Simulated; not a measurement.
# YRhO3: results and run times by method

The system is a crystal of composition YRhO3. A run at the r²SCAN level (20 atoms, 4×3×5 k mesh) took 43 s, on 1 thread of an Intel Xeon 6975P-C (Granite Rapids). Every run below took under a minute.

Cell: 20 atoms, space group Pnma, edges of 5.759, 7.580 and 5.227 Å, angles of 90°, 11.41 Å³ per atom. Single points with forces and stress, computed with an electronic-structure code. Settings: no spin polarisation.

| Method | Basis | k mesh | Gap (eV) | Pressure (GPa) | Largest force (eV/Å) | Wall time | Hardware | Notes |
| --- | --- | --- | --- | --- | --- | --- | --- | --- |
| LDA | PAW, 420 eV | 4×3×5 | 0.78 | −10.0 | 0.094 | 20 s | 1 thread, Intel Xeon 6975P-C (Granite Rapids) | also populations and field gradients |
| PBE | PAW, 420 eV | 4×2×4 | 0.86 | 4.0 | 0.076 | 30 s | 1 thread, Arm Neoverse V1 |  |
| r²SCAN | PAW, 500 eV | 4×3×5 | 1.19 | −0.2 | 0.033 | 43 s | 1 thread, Intel Xeon 6975P-C (Granite Rapids) | also populations and field gradients |

No ratio to PBE is drawn for r²SCAN, since the runs differ in hardware and settings.

The r²SCAN run was launched with `dft run input.yaml --threads 1 --pin off --max-ram 2560MiB --backend cpu --events-out ev --progress --plain --runs-dir out`.

Times are wall-clock times, each measured once on a host shared with other jobs, which makes it rough. The program was a development build of December 2026, and later builds may differ in speed. Gaps are read on the k mesh, which can miss the band edges. The results hold for the settings shown, and need not be converged.
